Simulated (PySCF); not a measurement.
# How long does PBE0 take for C5H6F2O?

C5H6F2O (SMILES FC(F)OC=C1CC1) has 14 atoms, and is taken here as neutral and with spin multiplicity 1. An NMR calculation at the PBE0/pcSseg-1 level (166 basis functions) finished in 34 s in PySCF, on 1 thread of an Arm Neoverse N1.

Neighbour distances: C–F 1.34 to 1.36 Å, C–O 1.35 to 1.39 Å, C–C 1.31 to 1.51 Å, C–H 1.08 to 1.11 Å. NMR calculations with field gradients, run with PySCF 2.14.0 (with in-house routines). Settings: pcSseg-1 (166 functions); density fitting. Each run used 1 thread of an Arm Neoverse N1.

| Method | Mean C shielding (ppm) | Mean H shielding (ppm) | HOMO–LUMO gap (eV) | Wall time |
| --- | --- | --- | --- | --- |
| KT2 | 112.2 | 28.31 | 5.26 | 45 s |
| PBE0 | 111.0 | 28.48 | 7.41 | 34 s |

No cost ratio is given, since the runs differ in settings.

Each time is the wall time of a single run on a shared host, where other jobs can slow it. Results belong to these settings; their convergence is not shown here.
